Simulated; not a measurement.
# What PBE and PBE0 cost for Ga3Si

The system is a crystal of composition Ga3Si. A run at the PBE0 level (4 atoms, 4×4×4 k mesh) needed 14 s, on 2 threads of an Intel Xeon 6975P-C (Granite Rapids). Every run below took under a minute.

Cell: 4 atoms, space group Pm-3m, edges of 4.133 Å, angles of 90°, 17.64 Å³ per atom. Single points with forces and stress, computed with an electronic-structure code. Settings: plane waves to 420 eV with PAW; a 4×4×4 k mesh; no spin polarisation.

| Method | Gap (eV) | Pressure (GPa) | Wall time | Hardware |
| --- | --- | --- | --- | --- |
| PBE | none | −0.4 | 0.63 s | 2 threads, Arm Neoverse V2 |
| PBE0 | none | −2.5 | 14 s | 2 threads, Intel Xeon 6975P-C (Granite Rapids) |

No ratio is drawn from the two times, since the runs differ in hardware and settings.

The PBE0 run was launched with `dft run input.yaml --threads 2 --pin off --max-ram 5632MiB --backend cpu --events-out ev --progress --plain --runs-dir out`.

Each time is the wall time of a single run on a shared host, where other jobs can slow it. The times of the program are those of a development build of December 2026. Results belong to these settings; their convergence is not shown here.
